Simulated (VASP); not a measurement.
# What PBE and r²SCAN cost for C16H5

The system is a slab of composition C16H5. A run at the r²SCAN level (21 atoms, 1×1×1 k mesh) took 6.7 min in VASP, with 1 MPI rank on an Intel Xeon.

Cell: 21 atoms, edges of 5.049, 5.049 and 14.676 Å, angles of 90°, 90° and 60°. Single point with forces, stress and populations, computed with VASP 6.6.1. Settings: plane waves to 580 eV with PAW (C, H); a 1×1×1 k mesh; spin-polarised. r²SCAN took 6.7 min with 1 MPI rank on an Intel Xeon. Result: largest force 2.940 eV/Å, net moment 3.00 μB.

The forces show that the atoms are well away from equilibrium. The time of r²SCAN includes a first step with PBE, which took 2.1 min.

Another structure of this composition: 21 atoms, edges of 5.049, 5.049 and 16.676 Å, angles of 90°, 90° and 60°. Single point with forces, stress, populations and fields on a grid, computed with VASP 6.6.1. Settings: plane waves to 520 eV with PAW (C, H); a 3×3×1 k mesh; spin-polarised. PBE took 18 min with 1 MPI rank on a virtual AMD Turin. Result: gap 0.91 eV, largest force 2.267 eV/Å, net moment 1.00 μB.

The forces show that the atoms are well away from equilibrium. A busy host probably lengthened the run of PBE.

Each step of the r²SCAN run was launched with `mpirun -np 1 vasp_gam > vasp.out`.

Times are wall-clock times, each measured once on a shared host, where other jobs can slow it. Gaps lie between the cell's highest filled and lowest empty level on the k mesh. The 1×1×1 mesh is coarse, and a denser one would cost more. Results belong to these settings; their convergence is not shown here.
